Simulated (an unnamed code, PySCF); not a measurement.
# C4H9GaO: results and run times by method

C4H9GaO (SMILES C#[C][GaH2-][O+](C)C) has 15 atoms, and is taken here as neutral and with spin multiplicity 1. A run at the CCSD(T)/def2-SVP level (147 basis functions) needed 26 s in the unnamed code, on 4 threads of an Arm Neoverse V2.

Neighbour distances include: Ga–O 2.11 Å, Ga–C 1.96 Å, C–O 1.41 Å, C–C 1.21 Å. TDDFT calculations with polarisability, run with PySCF 2.14.0 (with in-house routines). Settings: def2-SVPD (213 functions); density fitting. Each run used 1 thread of an Arm Neoverse V1.

| Method | Lowest singlet excitation (eV) | HOMO–LUMO gap (eV) | Notes |
| --- | --- | --- | --- |
| PBE | 5.04 | 4.98 | 6 singlets and 5 triplets; Tamm–Dancoff |
| PBE0 | 5.77 | 7.31 | 6 singlets and 5 triplets; continuum solvent, dimethylsulfoxide |

Another geometry was used too. Neighbour distances include: Ga–O 2.15 Å, Ga–C 1.96 Å, C–O 1.43 Å, C–C 1.22 Å. Single points, run with the unnamed code. Each one ran with 4 threads of an Arm Neoverse V2.

| Method | Basis | Energy (hartree) | Correlation energy (hartree) | Wall time | Notes |
| --- | --- | --- | --- | --- | --- |
| MP2 | def2-TZVPP (329 functions) | −2155.98001 | −1.14003 | 6.9 s | 14 frozen orbitals |
| CCSD(T) | def2-SVP (147 functions) | −2155.36082 | −1.03351 | 26 s | 14 frozen orbitals |

No ratio is drawn from the two times, since the runs differ in settings.

Neighbour distances include: Ga–O 2.11 Å, Ga–C 1.96 Å, C–O 1.41 Å, C–C 1.21 Å. Single point, computed with the unnamed code. Settings: def2-SVP (147 functions); no search from other starts. r²SCAN-D4 took 1.6 s on 4 threads of an Arm Neoverse V2. Result: energy −2157.26412 hartree.

The CCSD(T)/def2-SVP run was launched with `dft run input.yaml --threads 4 --pin off --max-ram 7830MiB --events-out events.jsonl --progress --plain --runs-dir runs`.

Times are wall-clock times, each measured once on a host shared with other jobs, which makes it rough. The unnamed code was a development build of December 2026, and later builds may differ in speed. Unless noted, its times include a search for a lower state from other starts. The results hold for the settings shown, and need not be converged.
